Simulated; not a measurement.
# B32N31O: results and run times by method

The system is a supercell of composition B32N31O. A run at the HSE06 level (64 atoms, 1×1×1 shifted k mesh) needed 13 s, on one NVIDIA GB300 GPU and 8 threads of an Arm Neoverse V2. Every run below took under a minute.

Cell: 64 atoms, edges of 7.212 Å, angles of 90°, 5.86 Å³ per atom. Single points with forces, populations and analysis of states, computed with an electronic-structure code. Settings: a 1×1×1 shifted k mesh; spin-polarised; symmetry off.

| Method | Basis | Gap (eV) | Largest force (eV/Å) | Net moment (μB) | Wall time | Hardware |
| --- | --- | --- | --- | --- | --- | --- |
| LDA | PAW, 420 eV | 0.14 | 0.031 | 1.00 | 4.2 s | 1 × NVIDIA H100 + 2 threads, AMD EPYC 7R13 (Zen 3) |
| PBE | PAW, 420 eV | 0.26 | 0.069 | 1.00 | 3.6 s | 1 × NVIDIA H100 + 2 threads, AMD EPYC 7R13 (Zen 3) |
| r²SCAN | PAW, 500 eV | 0.32 | 0.122 | 1.00 | 6.8 s | 1 × NVIDIA H100 + 2 threads, AMD EPYC 7R13 (Zen 3) |
| HSE06 | PAW, 420 eV | 0.77 | 0.037 | 1.00 | 13 s | 1 × NVIDIA GB300 + 8 threads, Arm Neoverse V2 |
| PBE0 | PAW, 420 eV | 1.50 | 0.036 | 1.00 | 19 s | 1 × NVIDIA H100 + 2 threads, AMD EPYC 7R13 (Zen 3) |

No ratio to PBE is drawn for r²SCAN, HSE06 or PBE0, because of different hardware or settings or searches for a lower state. The gap is 0.51 eV wider with HSE06 than with PBE. At one k point in this cell, the results of HSE06 and PBE0 may be off.

The HSE06 run was launched with `dft run in.yaml --threads 8 --pin off --max-ram 118750MiB --runs-dir r --events-out ev --progress --plain --backend cuda --devices 0,`.

Times are wall-clock times, each measured once on a host shared with other jobs, which makes it rough. Other jobs may have used the GPU too. The times of the program are those of a development build of December 2026. With spin, its times can include a search for a lower state. Gaps lie between the cell's highest filled and lowest empty level on the k mesh. The 1×1×1 mesh is coarse, and a denser one would cost more. Results belong to these settings; their convergence is not shown here.
